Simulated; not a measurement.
# C2H6BeFSi: results and run times by method

C2H6BeFSi has 11 atoms, and is taken here as neutral and with spin multiplicity 2. A run at the r²SCAN-D4/def2-SVP level (99 basis functions) needed 4.2 s, on 2 threads of an Arm Neoverse V1. Every run below took under ten seconds.

Neighbour distances include: Si–F 1.63 Å, Si–C 1.82 Å, Be–Si 2.22 Å, C–C 1.47 Å. Single points, run with an electronic-structure code. Settings: unrestricted. Each run used 2 threads of an Arm Neoverse V1.

| Method | Basis | Energy (hartree) | Wall time | Notes |
| --- | --- | --- | --- | --- |
| r²SCAN-D4 | def2-SVP (99 functions) | −483.43444 | 4.2 s | no search from other starts |
| HF | STO-3G (35 functions) | −476.26283 | 0.28 s |  |

No cost ratio is given, since the runs differ in settings. ⟨S²⟩ of the unrestricted determinant reaches 1.04, against 0.75 for a pure spin state.

The r²SCAN-D4/def2-SVP run was launched with `dft run input.yaml --threads 2 --pin off --max-ram 4350MiB --events-out events.jsonl --progress --plain --runs-dir runs`.

Times are wall-clock times, each measured once on a shared host, where other jobs can slow it. The times of the program are those of a development build of December 2026. Unless noted, its times include a search for a lower state from other starts. Results belong to these settings; their convergence is not shown here.
